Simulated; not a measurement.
# The cost of calculations on C2H12CoN6

C2H12CoN6 has 21 atoms, and is taken here with a charge of +1 and with spin multiplicity 3, which need not be its ground state. A run at the MP2/def2-SVP level (203 basis functions) took 18 s, on 4 threads of an Arm Neoverse V2, building on an earlier run.

Neighbour distances: Co–N 2.12 to 2.13 Å, Co–C 1.90 to 1.91 Å, C–N 1.17 Å, N–H 1.02 Å. Single points, computed with an electronic-structure code. Settings: unrestricted; no search from other starts; started from an earlier run. Hardware for each run: 4 threads of an Arm Neoverse V2.

| Method | Basis | Energy (hartree) | Correlation energy (hartree) | Wall time | Notes |
| --- | --- | --- | --- | --- | --- |
| BLYP-D4 | def2-TZVP (365 functions) | −1794.72636 | – | 41 s |  |
| PBE-D4 | def2-TZVP (365 functions) | −1794.02587 | – | 39 s |  |
| r²SCAN-D4 | def2-TZVP (365 functions) | −1794.50180 | – | 90 s |  |
| HF | 6-31G (123 functions) | −1790.27659 | – | 6.5 s |  |
| B3LYP-D4 | 6-31G (123 functions) | −1794.32600 | – | 18 s |  |
| CAM-B3LYP-D4 | def2-TZVP (365 functions) | −1794.62593 | – | 3.4 min |  |
| PBE0-D4 | def2-TZVP (365 functions) | −1794.01725 | – | 91 s |  |
| MP2 | def2-SVP (203 functions) | −1791.80053 | −1.67919 | 18 s | 13 frozen orbitals |

No ratio to PBE-D4/def2-TZVP is drawn for the higher levels, because of different settings or a start from an earlier run. ⟨S²⟩ of the unrestricted determinant reaches 2.21, against 2.00 for a pure spin state.

The MP2/def2-SVP run was launched with `dft run in.yaml --threads 4 --pin off --events-out ev --progress --plain --max-ram 9574MiB`.

Times are wall-clock times, each measured once on a shared host, where other jobs can slow it. The times of the program are those of a development build of December 2026. Results belong to these settings; their convergence is not shown here.
